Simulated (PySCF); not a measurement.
# How long does PBE0 take for C5H7F2N?

C5H7F2N (SMILES FC(F)C1=CCNC1) has 15 atoms, and is taken here as neutral and with spin multiplicity 1. An NMR calculation at the PBE0/pcSseg-1 level (171 basis functions) needed 21 s in PySCF, on 1 thread of an Arm Neoverse V1.

Neighbour distances include: C–F 1.36 Å, C–N 1.46 Å, C–C 1.33 to 1.51 Å, N–H 1.01 Å. NMR calculations with field gradients, computed with PySCF 2.14.0 (with in-house routines). Settings: pcSseg-1 (171 functions); density fitting.
- LDA (also a triplet excitation): 21 s on 1 thread of an AMD EPYC 9R14 (Zen 4); mean C shielding 73.1 ppm, mean H shielding 26.76 ppm, HOMO–LUMO gap 3.83 eV
- PBE0: 21 s on 1 thread of an Arm Neoverse V1; mean C shielding 81.9 ppm, mean H shielding 27.40 ppm, HOMO–LUMO gap 6.49 eV

No ratio is drawn from the two times, since the runs differ in hardware and settings.

Times are wall-clock times, each measured once on a shared host, where other jobs can slow it. Results belong to these settings; their convergence is not shown here.
